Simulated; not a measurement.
# TaNO: results and run times by method

The system is a crystal of composition TaNO. A run at the HSE06 level (12 atoms, 4×4×2 k mesh) needed 69 s, on one NVIDIA H100 GPU and 2 threads of an AMD EPYC 7R13 (Zen 3).

Cell: 12 atoms, space group C2/m, edges of 6.810, 6.810 and 6.722 Å, angles of 106.9°, 106.9° and 32.9°, 13.44 Å³ per atom. Single points with forces, stress and bands on a path, run with an electronic-structure code. Settings: no spin polarisation. Hardware for each run: one NVIDIA H100 GPU and 2 threads of an AMD EPYC 7R13 (Zen 3).

| Method | Basis | k mesh | Gap (eV) | Pressure (GPa) | Largest force (eV/Å) | Wall time | Notes |
| --- | --- | --- | --- | --- | --- | --- | --- |
| PBE | PAW, 420 eV | 8×8×4 | 2.32 | 4.7 | 0.173 | 18 s | also fields on a grid |
| r²SCAN | PAW, 500 eV | 8×8×4 | 2.67 | 0.0 | 0.004 | 17 s |  |
| HSE06 | PAW, 420 eV | 4×4×2 | 3.54 | −1.1 | 0.104 | 69 s | also fields on a grid |
| PBE0 | PAW, 420 eV | 4×4×2 | 4.27 | −1.1 | 0.105 | 47 s |  |

No ratio to PBE is drawn for r²SCAN, HSE06 or PBE0, since the runs differ in settings.

Starting cell: 12 atoms, space group C2/m, edges of 6.824, 6.824 and 6.731 Å, angles of 106.9°, 106.9° and 32.9°, 13.51 Å³ per atom. Relaxations of cell and atoms, run with an electronic-structure code. Settings: no spin polarisation.

| Method | Basis | k mesh | Relaxed volume (Å³/atom) | Gap (eV) | Wall time | Hardware | Notes |
| --- | --- | --- | --- | --- | --- | --- | --- |
| PBE-D3(BJ) | PAW (an earlier set), 420 eV | 8×8×4 | 13.53 | 2.31 | 23 s | 8 threads, Intel Xeon 6975P-C (Granite Rapids) |  |
| r²SCAN | PAW (an earlier set), 500 eV | 6×6×4 | 13.44 | 2.66 | 84 s | 8 threads, Intel Xeon Platinum 8259CL (Cascade Lake) | also fields on a grid |

No cost ratio is given, since the runs differ in hardware and settings.

The r²SCAN (relaxation) run was launched with `dft run input.yaml --threads 8 --pin off --max-ram 22528MiB --backend cpu --events-out ev --progress --plain --runs-dir out`.

Times are wall-clock times, each measured once on a shared host, where other jobs can slow it. Other jobs may have used the GPU too. The times of the program are those of a development build of December 2026. Gaps are read on the k mesh, which can miss the band edges. Results belong to these settings; their convergence is not shown here.
